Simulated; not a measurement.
# What BLYP and CCSD(T) cost for Si2H4Se

Si2H4Se (SMILES [SiH2]1[SiH2][Se]1) has 7 atoms, and is taken here as neutral and with spin multiplicity 1. A run at the CCSD(T)/def2-TZVPP level (188 basis functions) finished in 52 s, on 2 threads of an Arm Neoverse V2. Every run below took under a minute.

Neighbour distances: Si–Se 2.29 Å, Si–Si 2.26 Å, Si–H 1.48 Å. Single points, run with an electronic-structure code. Each one ran with 2 threads of an Arm Neoverse V2.

| Method | Basis | Energy (hartree) | Correlation energy (hartree) | HOMO–LUMO gap (eV) | Dipole (D) | Wall time | Notes |
| --- | --- | --- | --- | --- | --- | --- | --- |
| BLYP-D4 | def2-TZVPP (188 functions) | −2983.02114 | – | 4.57 | – | 2.1 s |  |
| revPBE-D4 | def2-TZVPP (188 functions) | −2982.68644 | – | 4.72 | – | 2.1 s |  |
| B97M-V | def2-TZVPP (188 functions) | −2982.40295 | – | 5.26 | – | 11 s |  |
| r²SCAN-D4 | def2-TZVPP (188 functions) | −2982.92495 | – | 5.26 | 1.38 | 5.5 s | also forces |
| HSE06-D4 | def2-TZVPP (188 functions) | −2982.45442 | – | 5.81 | – | 3.6 s |  |
| LC-ωPBE | def2-TZVPP (188 functions) | −2982.47079 | – | 11.23 | – | 2.7 s |  |
| PBE0-D4 | def2-TZVPP (188 functions) | −2982.46511 | – | 6.57 | – | 3.4 s |  |
| PBE-QIDH | def2-TZVPP (188 functions) | −2981.96945 | – | – | – | 5.5 s | 19 frozen orbitals |
| MP2 | def2-QZVPP (349 functions) | −2980.98054 | −0.83447 | – | – | 17 s | 19 frozen orbitals |
| RPA@PBE | def2-TZVPP (188 functions) | −2980.90650 | −0.87633 | – | – | 4.2 s | 19 frozen orbitals |
| CCSD(T) | def2-TZVPP (188 functions) | −2980.65235 | −0.57100 | – | – | 52 s | 19 frozen orbitals |

On like hardware and at like settings, PBE-QIDH/def2-TZVPP took about 2.6 times as long as BLYP-D4/def2-TZVPP, RPA@PBE/def2-TZVPP about 2.0 times and CCSD(T)/def2-TZVPP about 25 times. No ratio to BLYP-D4/def2-TZVPP is drawn for r²SCAN-D4/def2-TZVPP or MP2/def2-QZVPP, since the runs differ in settings.

The CCSD(T)/def2-TZVPP run was launched with `dft run in.yaml --threads 2 --pin off --events-out ev --progress --plain --max-ram 4352MiB`.

Times are wall-clock times, each measured once on a shared host, where other jobs can slow it. The program was a development build of December 2026, and later builds may differ in speed. Unless noted, its times include a search for a lower state from other starts. Results belong to these settings; their convergence is not shown here.
